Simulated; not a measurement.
# C4H3NO2S at 2 levels of theory: results, times and hardware

C4H3NO2S (SMILES O=c1cnsc(O)c1) has 11 atoms, and is taken here as neutral and with spin multiplicity 1. A run at the r²SCAN-D4/def2-SVP level (131 basis functions) finished in 1.9 s, on 4 threads of an Arm Neoverse V1.

Neighbour distances include: N–S 1.62 Å, C–S 1.76 Å, C–O 1.22 to 1.34 Å, C–N 1.28 Å. Single points, computed with an electronic-structure code. Each run used 4 threads of an Arm Neoverse V1.
- r²SCAN-D4 (def2-SVP, 131 functions; no search from other starts): 1.9 s; energy −756.97173 hartree
- HF (STO-3G, 47 functions): 0.18 s; energy −745.87328 hartree

No ratio is drawn from the two times, since the runs differ in settings.

The r²SCAN-D4/def2-SVP run was launched with `dft run input.yaml --threads 4 --pin off --max-ram 7830MiB --events-out events.jsonl --progress --plain --runs-dir runs`.

Each time is the wall time of a single run on a host shared with other jobs, which makes it rough. The program was a development build of December 2026, and later builds may differ in speed. Unless noted, its times include a search for a lower state from other starts. The results hold for the settings shown, and need not be converged.
